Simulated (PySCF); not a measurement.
# Timings for C3H9FGaO: ωB97X and PBE0

C3H9FGaO (SMILES CC(C)[O][GaH2-][F]) has 15 atoms, and is taken here with a charge of −1 and with spin multiplicity 1. An NMR calculation at the PBE0/pcSseg-1 level (171 basis functions) finished in 29 s in PySCF, on 1 thread of an AMD EPYC 7R43 (Zen 3). Every run below took under a minute.

Neighbour distances include: Ga–F 1.86 Å, Ga–O 1.88 Å, C–O 1.38 Å, C–C 1.53 Å. NMR calculation, computed with PySCF 2.14.0 (with in-house routines). Settings: pcSseg-1 (171 functions); density fitting. PBE0 took 29 s on 1 thread of an AMD EPYC 7R43 (Zen 3). Result: mean C shielding 141.0 ppm, mean H shielding 29.13 ppm, HOMO–LUMO gap 7.46 eV.

The geometry is the same as above. Single point, computed with PySCF 2.14.0 (with in-house routines). Settings: ma-def2-SVP (171 functions); density fitting. ωB97X-D3(BJ) took 15 s on 1 thread of an AMD EPYC 7R43 (Zen 3). Result: energy −2219.38870 hartree, HOMO–LUMO gap 9.30 eV.

Times are wall-clock times, each measured once on a host shared with other jobs, which makes it rough. The results hold for the settings shown, and need not be converged.
